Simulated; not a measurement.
# Timings for CH4GaO: r²SCAN, CCSD(T) and more

CH4GaO (SMILES [CH2+][O][GaH2]) has 7 atoms, and is taken here with a charge of +1 and with spin multiplicity 1. A run at the CCSD(T)/def2-TZVP level (134 basis functions) took 12 s, on 2 threads of an Intel Xeon Platinum 8259CL (Cascade Lake). Every run below took under a minute.

Neighbour distances: Ga–O 2.01 Å, C–O 1.22 Å, Ga–H 1.53 Å, C–H 1.10 Å. Single points, run with an electronic-structure code. Each one ran with 2 threads of an Intel Xeon Platinum 8259CL (Cascade Lake).
- r²SCAN-D4 (def2-SVP, 80 functions; no search from other starts): 1.5 s; energy −2039.88637 hartree
- HF (STO-3G, 32 functions): 0.26 s; energy −2014.24555 hartree

No cost ratio is given, since the runs differ in settings.

Another geometry was used too. Neighbour distances: Ga–O 2.01 Å, C–O 1.22 Å, Ga–H 1.53 Å, C–H 1.09 to 1.10 Å. Single point, run with an electronic-structure code. Settings: def2-TZVP (134 functions). CCSD(T) (11 frozen orbitals) took 12 s on 2 threads of an Intel Xeon Platinum 8259CL (Cascade Lake). Result: energy −2038.72914 hartree, correlation energy −0.62880 hartree.

The CCSD(T)/def2-TZVP run was launched with `dft run input.yaml --threads 2 --pin off --max-ram 4350MiB --events-out events.jsonl --progress --plain --runs-dir runs`.

Times are wall-clock times, each measured once on a shared host, where other jobs can slow it. The program was a development build of December 2026, and later builds may differ in speed. Unless noted, its times include a search for a lower state from other starts. Results belong to these settings; their convergence is not shown here.
